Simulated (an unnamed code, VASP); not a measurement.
How long does HSE06 take for SrCaTi2O6?

The system is a crystal of composition SrCaTi2O6. A run at the HSE06 level (10 atoms, 4×4×2 k mesh) finished in 76 s in the unnamed code, on one NVIDIA H100 GPU and 2 threads of an AMD EPYC 7R13 (Zen 3).

Cell: 10 atoms, space group P4/mmm, edges of 3.880, 3.880 and 7.756 Å, angles of 90°, 11.68 Å³ per atom. Single points with forces, stress and bands on a path, computed with the unnamed code. Settings: no spin polarisation.

Method  Basis        k mesh  Gap (eV)  Pressure (GPa)  Largest force (eV/Å)  Wall time  Hardware                                            Notes
PBE     PAW, 420 eV  6×6×4   1.91      4.2             0.029                 8.6 s      2 threads, AMD EPYC 7R13 (Zen 3)                    also fields on a grid
r²SCAN  PAW, 500 eV  6×6×4   2.29      0.0             0.000                 10 s       2 threads, AMD EPYC 7R13 (Zen 3)
HSE06   PAW, 420 eV  4×4×2   3.36      −1.6            0.021                 76 s       1 × NVIDIA H100 + 2 threads, AMD EPYC 7R13 (Zen 3)
PBE0    PAW, 420 eV  4×4×2   4.10      −1.7            0.022                 2.0 min    1 × NVIDIA H100 + 2 threads, AMD EPYC 7R13 (Zen 3)

No ratio to PBE is drawn for r²SCAN, HSE06 or PBE0, since the runs differ in hardware or settings.

Starting cell: 10 atoms, space group P4/mmm, edges of 3.910, 3.910 and 7.816 Å, angles of 90°, 11.95 Å³ per atom. Relaxations of cell and atoms, run with VASP 6.6.1. Settings: a 6×6×4 k mesh; no spin polarisation.

Method  Basis                                 Relaxed volume (Å³/atom)  Gap (eV)  Hardware
PBEsol  PAW (Ca_sv, O, Sr_sv, Ti_sv), 600 eV  11.58                     1.84      1 MPI rank, AMD EPYC (Zen 5)
r²SCAN  PAW (Ca_sv, O, Sr_sv, Ti_sv), 660 eV  11.72                     2.30      4 MPI ranks, Intel Xeon Platinum 8488C (Sapphire Rapids)

Each step of the r²SCAN (VASP) run was launched with:
    mpirun -np 4 vasp_std > vasp.out

Times are wall-clock times, each measured once on a shared host, where other jobs can slow it. Other jobs may have used the GPU too. The times of the unnamed code are those of a development build of December 2026. Gaps are read on the k mesh, which can miss the band edges. Results belong to these settings; their convergence is not shown here.
